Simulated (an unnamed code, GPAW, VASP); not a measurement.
# What PBE and G₀W₀+BSE@PBE cost for Si

The system is a crystal of composition Si. A run at the G₀W₀+BSE@PBE level (2 atoms, 5×5×5 k mesh) finished in 1.7 min in VASP, with 4 MPI ranks on an Intel Xeon Platinum 8259CL (Cascade Lake).

Cell: 2 atoms, space group Fd-3m, edges of 3.850 Å, angles of 60°, 20.17 Å³ per atom. Single points, computed with VASP 6.6.1. Settings: no spin polarisation.

| Method | Basis | k mesh | Gap (eV) | Lowest direct exciton (eV) | Pressure (GPa) | Correlation energy (eV/atom) | Wall time | Hardware | Notes |
| --- | --- | --- | --- | --- | --- | --- | --- | --- | --- |
| RPBE | PAW (Si), 520 eV | 8×8×8 | 0.68 | – | 2.7 | – | 12 s | 1 MPI rank, Intel Xeon 6975P-C (Granite Rapids) |  |
| revPBE-D3(BJ) | PAW (Si), 520 eV | 8×8×8 | 0.67 | – | −2.6 | – | 6.7 s | 1 MPI rank, Intel Xeon 6975P-C (Granite Rapids) |  |
| r²SCAN | PAW (Si), 520 eV | 8×8×8 | 0.83 | – | −0.2 | – | 32 s | 1 MPI rank, Intel Xeon 6975P-C (Granite Rapids) |  |
| B3LYP | PAW (Si), 520 eV | 4×4×4 | 2.02 | – | 2.5 | – | 4.7 min | 1 MPI rank, Intel Xeon Platinum 8559C (Emerald Rapids) | also bands on a path |
| HSE06 | PAW (Si), 520 eV | 6×6×6 | 1.31 | – | −0.5 | – | 11 min | 1 MPI rank, Intel Xeon 6975P-C (Granite Rapids) |  |
| PBE0 | PAW (Si), 520 eV | 6×6×6 | 1.98 | – | −0.7 | – | 12 min | 1 MPI rank, Intel Xeon 6975P-C (Granite Rapids) | also fields on a grid |
| PBE0 | PAW (Si), 650 eV | 7×7×7 | 1.82 | – | −0.7 | – | 33 min | 1 MPI rank, Intel Xeon Platinum 8488C (Sapphire Rapids) |  |
| RPA@PBE | PAW (Si_GW), 250 eV | 3×3×3 | – | – | – | −6.330 | 34 s | 4 MPI ranks, Intel Xeon Platinum 8259CL (Cascade Lake) | response to 167 eV, extrapolated; PRECFOCK = Fast |
| G₀W₀@HSE06 | PAW (Si_GW), 300 eV | 4×4×4 | 1.49 | – | – | – | 56 s | 4 MPI ranks, Intel Xeon 6975P-C (Granite Rapids) | 188 bands; screening to 160 eV; PRECFOCK = Fast |
| G₀W₀@PBE | PAW (Si_GW), 300 eV | 3×3×3 | 1.25 | – | – | – | 27 s | 4 MPI ranks, Intel Xeon Platinum 8259CL (Cascade Lake) | 392 bands; screening to 200 eV; PRECFOCK = Low |
| G₀W₀@SCAN | PAW (Si_GW), 300 eV | 4×4×4 | 1.35 | – | – | – | 24 s | 4 MPI ranks, Intel Xeon 6975P-C (Granite Rapids) | 188 bands; screening to 160 eV; PRECFOCK = Fast |
| G₀W₀+BSE@PBE | PAW (Si_GW), 250 eV | 5×5×5 | 1.08 | 3.04 | – | – | 1.7 min | 4 MPI ranks, Intel Xeon Platinum 8259CL (Cascade Lake) | 104 bands; screening to 160 eV; BSE over 4 filled and 8 empty bands; PRECFOCK = Fast in GW |

No ratio to RPBE is drawn for the higher levels, because of different hardware or settings or possibly different loads on the hosts. From RPBE to r²SCAN the gap goes from 0.68 to 0.83 eV. The 1.49 eV of G₀W₀@HSE06 is a quasiparticle gap; its starting point has 1.35 eV. The exciton of G₀W₀+BSE@PBE is to be compared with that run's direct quasiparticle gap of 3.19 eV. The times of B3LYP, HSE06, PBE0 (6×6×6 mesh) and PBE0 (7×7×7 mesh) include a first step with PBE, which took 3.5 s, 7.4 s, 8.5 s and 9.1 s. Of the 1.7 min for G₀W₀+BSE@PBE, the GW step itself took 41 s and the BSE step took 52 s.

The starting cell is the same as above. Relaxations of cell and atoms, computed with the unnamed code. Settings: no spin polarisation.

| Method | Basis | k mesh | Relaxed volume (Å³/atom) | Gap (eV) | Notes |
| --- | --- | --- | --- | --- | --- |
| PBE | PAW, 420 eV | 8×8×8 | 20.46 | 0.65 |  |
| r²SCAN | PAW, 500 eV | 8×8×8 | 20.17 | 0.81 | also fields on a grid |
| HF | PAW, 420 eV | 4×4×4 | 20.94 | 6.78 |  |
| HSE06 | PAW, 420 eV | 8×8×8 | 20.13 | 1.18 |  |

No ratio to PBE is drawn for r²SCAN or HSE06, because of different hardware or settings or possibly different numbers of steps. The cell relaxes to 20.13 Å³ per atom with HSE06, against 20.46 with PBE.

The cell is the same as at the start above. Single points, computed with the unnamed code. Settings: plane waves to 420 eV with PAW; a 6×6×6 k mesh; no spin polarisation.

| Method | Gap (eV) | Pressure (GPa) | Notes |
| --- | --- | --- | --- |
| PBE | 0.72 | 1.4 | also forces and stress |
| PBE0 | 1.95 | −0.3 | also forces, stress and bands on a path |
| G₀W₀@PBE | 1.23 | – | 298 empty bands; screening to 220 eV; contour deformation |

No ratio to PBE is drawn for PBE0 or G₀W₀@PBE, since the runs differ in hardware and settings. The gap is 1.23 eV wider with PBE0 than with PBE. The 1.23 eV of G₀W₀@PBE is a quasiparticle gap; its starting point has 0.72 eV.

The cell is the same as above. Single points, computed with GPAW 26.7.0. Settings: plane waves to 450 eV with PAW; no spin polarisation.

| Method | k mesh | Gap (eV) | Notes |
| --- | --- | --- | --- |
| PBE | 7×7×7 | 0.58 | also stress |
| HF | 4×4×4 | 6.76 |  |
| B3LYP | 4×4×4 | 2.00 |  |
| G₀W₀@LDA | 6×6×6 | 1.20 | screening to 200 eV, extrapolated; plasmon pole |

No ratio to PBE is drawn for B3LYP or G₀W₀@LDA, since the runs differ in hardware or settings. The 1.20 eV of G₀W₀@LDA is a quasiparticle gap; its starting point has 0.62 eV.

Each step of the G₀W₀+BSE@PBE run was launched with `mpirun -np 4 vasp_std > vasp.out`.

Each time is the wall time of a single run on a host shared with other jobs, which makes it rough. Gaps are read on the k mesh, which can miss the band edges. Results belong to these settings; their convergence is not shown here.
